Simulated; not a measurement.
Timings for B3N3H6O2: r²SCAN, CCSD(T) and more

B3N3H6O2 (SMILES OB1NBNB(O)N1) has 14 atoms, and is taken here as neutral and with spin multiplicity 1. A run at the CCSD(T)/def2-SVP level (142 basis functions) needed 18 s, on 2 threads of an Intel Xeon 6975P-C (Granite Rapids). Every run below took under a minute.

Neighbour distances include: B–O 1.37 to 1.38 Å, B–N 1.42 to 1.44 Å, O–H 0.96 Å, N–H 1.01 Å. Single points, run with an electronic-structure code. Each run used 2 threads of an Intel Xeon 6975P-C (Granite Rapids).

Method   Basis                       Energy (hartree)  Correlation energy (hartree)  Wall time  Notes
MP2      def2-TZVPP (332 functions)  −392.54071        −1.36885                      8.7 s      8 frozen orbitals
CCSD(T)  def2-SVP (142 functions)    −391.89041        −1.17362                      18 s       8 frozen orbitals

No ratio is drawn from the two times, since the runs differ in settings.

Another geometry was used too. Neighbour distances include: B–O 1.37 Å, B–N 1.41 to 1.43 Å, O–H 0.96 Å, N–H 1.01 Å. Single point, run with an electronic-structure code. Settings: def2-SVP (142 functions); no search from other starts. r²SCAN-D4 took 1.3 s on 2 threads of an Intel Xeon 6975P-C (Granite Rapids). Result: energy −392.73309 hartree, HOMO–LUMO gap 6.89 eV.

The CCSD(T)/def2-SVP run was launched with:
    dft run input.yaml --threads 2 --pin off --max-ram 5220MiB --events-out events.jsonl --progress --plain --runs-dir runs

Each time is the wall time of a single run on a shared host, where other jobs can slow it. The times of the program are those of a development build of December 2026. Unless noted, its times include a search for a lower state from other starts. The results hold for the settings shown, and need not be converged.
